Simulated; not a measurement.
# Timings for Na8MgNi2O8: PBE and r²SCAN

The system is a periodic cell of composition Na8MgNi2O8. A run at the r²SCAN level (19 atoms, 4×5×3 k mesh) finished in 9.1 min, on 2 threads of an Intel Xeon at 2.5 GHz (Skylake/Cascade Lake). Every run below took under ten minutes.

Cell: 19 atoms, space group P1, edges of 5.748, 5.873 and 8.835 Å, angles of 70.6°, 81° and 68.3°, 13.75 Å³ per atom. Single points with forces, stress, populations and field gradients, run with an electronic-structure code. Settings: a 4×5×3 k mesh; spin-polarised. Each run used 2 threads of an Intel Xeon at 2.5 GHz (Skylake/Cascade Lake).

| Method | Basis | Gap (eV) | Pressure (GPa) | Largest force (eV/Å) | Wall time |
| --- | --- | --- | --- | --- | --- |
| PBE | PAW, 420 eV | 0.35 | 0.5 | 0.173 | 4.7 min |
| r²SCAN | PAW, 500 eV | 1.03 | −2.7 | 0.178 | 9.1 min |

No cost ratio is given, since the runs differ in settings.

The r²SCAN run was launched with `dft run input.yaml --threads 2 --pin off --max-ram 5120MiB --backend cpu --events-out ev --progress --plain --runs-dir out`.

Each time is the wall time of a single run on a shared host, where other jobs can slow it. The times of the program are those of a development build of December 2026. With spin, its times can include a search for a lower state. Gaps are read on the k mesh, which can miss the band edges. Results belong to these settings; their convergence is not shown here.
